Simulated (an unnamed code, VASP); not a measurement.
The cost of calculations on LiTaO3

The system is a crystal of composition LiTaO3. A run at the HSE06 level (5 atoms, 4×4×4 k mesh) finished in 9.6 s in the unnamed code, on 4 threads of an Arm Neoverse V1.

Cell: 5 atoms, space group Pm-3m, edges of 3.930 Å, angles of 90°, 12.14 Å³ per atom. Single points with forces and stress, computed with the unnamed code. Settings: no spin polarisation.

Method  Basis        k mesh  Gap (eV)  Pressure (GPa)  Wall time  Hardware                                                 Notes
PBE     PAW, 420 eV  6×6×6   2.44      4.4             3.3 s      4 threads, Intel Xeon at 2.5 GHz (Skylake/Cascade Lake)  also bands on a path and fields on a grid
PBEsol  PAW, 420 eV  4×4×4   2.32      −0.3            0.59 s     4 threads, Arm Neoverse V1
r²SCAN  PAW, 500 eV  6×6×6   2.86      0.0             5.7 s      4 threads, Intel Xeon at 2.5 GHz (Skylake/Cascade Lake)  also bands on a path
HSE06   PAW, 420 eV  4×4×4   3.80      −1.1            9.6 s      4 threads, Arm Neoverse V1
PBE0    PAW, 420 eV  4×4×4   4.55      −1.1            72 s       1 × NVIDIA H100 + 2 threads, AMD EPYC 7R13 (Zen 3)       also bands on a path and fields on a grid

No ratio to PBE is drawn for r²SCAN, HSE06 or PBE0, since the runs differ in hardware or settings. From PBEsol to HSE06 the gap goes from 2.32 to 3.80 eV.

Starting cell: 5 atoms, space group Pm-3m, edges of 3.958 Å, angles of 90°, 12.40 Å³ per atom. Relaxations of cell and atoms, run with VASP 6.6.1. Settings: plane waves to 600 eV with PAW (Li_sv, O, Ta_pv); a 6×6×6 k mesh; no spin polarisation. Each one ran with 1 MPI rank on an Intel Xeon Platinum 8488C (Sapphire Rapids).

Method  Relaxed volume (Å³/atom)  Gap (eV)
LDA     11.92                     2.26
r²SCAN  12.17                     2.82

The cell relaxes to 12.17 Å³ per atom with r²SCAN, against 11.92 with LDA.

The HSE06 run was launched with:
    dft run input.yaml --threads 4 --pin off --max-ram 4608MiB --backend cpu --events-out ev --progress --plain --runs-dir out

Each time is the wall time of a single run on a shared host, where other jobs can slow it. Other jobs may have used the GPU too. The times of the unnamed code are those of a development build of December 2026. Gaps are read on the k mesh, which can miss the band edges. The results hold for the settings shown, and need not be converged.
